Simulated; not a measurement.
# The cost of calculations on C10H20OS

C10H20OS has 32 atoms, and is taken here with a charge of +1 and with spin multiplicity 2. A run at the PBE0-D4/def2-SVP level (272 basis functions) finished in 30 s, on 4 threads of an Arm Neoverse V2. Every run below took under a minute.

Neighbour distances: C–S 1.79 to 1.83 Å, C–O 1.21 Å, C–C 1.51 to 1.53 Å, C–H 1.10 to 1.11 Å. Single points, run with an electronic-structure code. Settings: def2-SVP (272 functions); unrestricted; no search from other starts. Hardware for each run: 4 threads of an Arm Neoverse V2.
- PBE-D4 (started from an earlier run): 15 s; energy −864.99316 hartree
- HF (started from an earlier run): 12 s; energy −861.96463 hartree
- PBE0-D4: 30 s; energy −865.07704 hartree

No ratio to PBE-D4 is drawn for PBE0-D4, since the runs differ in settings. ⟨S²⟩ of the unrestricted determinant reaches 0.92, against 0.75 for a pure spin state.

The PBE0-D4 run was launched with `dft run in.yaml --threads 4 --pin off --events-out ev --progress --plain --max-ram 6963MiB`.

Each time is the wall time of a single run on a shared host, where other jobs can slow it. The times of the program are those of a development build of December 2026. The results hold for the settings shown, and need not be converged.
